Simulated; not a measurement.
# Si15N16O8: results and run times by method

The system is a supercell of composition Si15N16O8 with a charge of −4 per cell. A run at the PBE0 level (39 atoms, 1×1×1 shifted k mesh) took 25 s, on 8 threads of an Arm Neoverse V1, building on an earlier run. Every run below took under a minute.

Cell: 39 atoms, edges of 7.355, 10.161 and 10.489 Å, angles of 41.7°, 66.8° and 71.5°, 12.28 Å³ per atom. Single points with forces, computed with an electronic-structure code. Settings: plane waves to 420 eV with PAW (an earlier set); a 1×1×1 shifted k mesh; no spin polarisation. Each run used 8 threads of an Arm Neoverse V1.
- PBEsol: 3.4 s; gap 2.05 eV, largest force 6.410 eV/Å
- PBE0 (started from an earlier run): 25 s; gap 4.10 eV, largest force 7.091 eV/Å

No ratio is drawn from the two times, since the runs differ in settings. From PBEsol to PBE0 the gap goes from 2.05 to 4.10 eV. The forces show that the atoms are well away from equilibrium.

The PBE0 run was launched with `dft run input.yaml --threads 8 --pin off --max-ram 18841MiB --backend cpu --events-out ev --progress --plain --runs-dir out`.

Times are wall-clock times, each measured once on a host shared with other jobs, which makes it rough. The times of the program are those of a development build of December 2026. Gaps lie between the cell's highest filled and lowest empty level on the k mesh. The 1×1×1 mesh is coarse, and a denser one would cost more. Results belong to these settings; their convergence is not shown here.
